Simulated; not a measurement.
# What PBE and r²SCAN cost for Mg3Co

The system is a crystal of composition Mg3Co. A relaxation of cell and atoms at the r²SCAN level (4 atoms, 12×12×12 k mesh) finished in 2.6 min, on 1 thread of an Intel Xeon Platinum 8488C (Sapphire Rapids).

Starting cell: 4 atoms, space group Fm-3m, edges of 4.602 Å, angles of 60°, 17.23 Å³ per atom. Relaxations of cell and atoms, run with an electronic-structure code. Further output: populations. Settings: a 12×12×12 k mesh; spin-polarised.

| Method | Basis | Relaxed volume (Å³/atom) | Gap (eV) | Net moment (μB) | Wall time | Hardware |
| --- | --- | --- | --- | --- | --- | --- |
| PBE | PAW, 420 eV | 17.30 | none | 0.45 | 32 s | 1 thread, Intel Xeon 6975P-C (Granite Rapids) |
| r²SCAN | PAW, 500 eV | 18.24 | none | 1.60 | 2.6 min | 1 thread, Intel Xeon Platinum 8488C (Sapphire Rapids) |

No cost ratio is given, since the runs differ in hardware and settings.

The r²SCAN run was launched with `dft run input.yaml --threads 1 --pin off --max-ram 2560MiB --backend cpu --events-out ev --progress --plain --runs-dir out`.

Each time is the wall time of a single run on a shared host, where other jobs can slow it. The program was a development build of December 2026, and later builds may differ in speed. With spin, its times can include a search for a lower state. Some runs may not have reached the lowest state. The results hold for the settings shown, and need not be converged.
